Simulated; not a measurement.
# Rh3SbN4 at 2 levels of theory: results, times and hardware

The system is a crystal of composition Rh3SbN4. A relaxation of cell and atoms at the r²SCAN+rVV10 level (8 atoms, 8×8×8 k mesh) needed 5.3 min, on 4 threads of an Intel Xeon at 2.5 GHz (Skylake/Cascade Lake). Every run below took under ten minutes.

Starting cell: 8 atoms, space group R3m, edges of 12.573 Å, angles of 14.5°, 13.48 Å³ per atom. Relaxation of cell and atoms, computed with an electronic-structure code. Settings: plane waves to 500 eV with PAW; an 8×8×8 k mesh; no spin polarisation. r²SCAN+rVV10 took 5.3 min on 4 threads of an Intel Xeon at 2.5 GHz (Skylake/Cascade Lake). Result: relaxed volume 13.62 Å³/atom, no gap.

Starting cell: 8 atoms, space group R3m, edges of 10.209 Å, angles of 17.3°, 10.24 Å³ per atom. Relaxation of cell and atoms, computed with an electronic-structure code. Settings: plane waves to 420 eV with PAW; an 8×8×8 k mesh; no spin polarisation. PBEsol took 4.0 min on 4 threads of an Intel Xeon at 2.5 GHz (Skylake/Cascade Lake). Result: relaxed volume 13.48 Å³/atom, no gap.

The r²SCAN+rVV10 run was launched with `dft run input.yaml --threads 4 --pin off --max-ram 4608MiB --backend cpu --events-out ev --progress --plain --runs-dir out`.

Each time is the wall time of a single run on a shared host, where other jobs can slow it. The program was a development build of December 2026, and later builds may differ in speed. Results belong to these settings; their convergence is not shown here.
